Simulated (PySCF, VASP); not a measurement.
# Timings for C3HN: G₀W₀@PBE0 and more

The system is C3HN in a periodic box. A run at the G₀W₀@PBE0 level (5 atoms, 1×1×1 k mesh) took 14 s in PySCF, on 2 threads of an Intel Xeon at 2.7 GHz, building on an earlier run.

Cell: 5 atoms, edges of 10.000, 14.000 and 10.000 Å, angles of 90°. Single points, run with PySCF 2.14.0. Settings: Gaussian basis 6-31g* (all-electron); a 1×1×1 k mesh; no spin polarisation; integrals read from an earlier run. Each run used 2 threads of an Intel Xeon at 2.7 GHz.
- RPA@PBE (4 frozen bands; time includes a second solve with a finite-size correction): 16 s; correlation energy −4.245 eV/atom
- G₀W₀@PBE0 (4 frozen bands): 14 s; gap 12.59 eV

No cost ratio is given, because of a start from an earlier run. The 12.59 eV of G₀W₀@PBE0 is a quasiparticle gap; its starting point has 7.53 eV.

The cell is the same as above. Single point with forces, computed with VASP 6.6.1. Settings: plane waves to 460 eV with PAW (C, H, N); a 1×1×1 k mesh; no spin polarisation. PBE result: gap 5.25 eV, largest force 2.125 eV/Å.

The forces show that the atoms are well away from equilibrium. A busy host probably lengthened the run of PBE.

The G₀W₀@PBE0 run was launched with `OMP_NUM_THREADS=2 python -u run.py > log`.

Each time is the wall time of a single run on a shared host, where other jobs can slow it. Gaps lie between the cell's highest filled and lowest empty level on the k mesh. The results hold for the settings shown, and need not be converged.
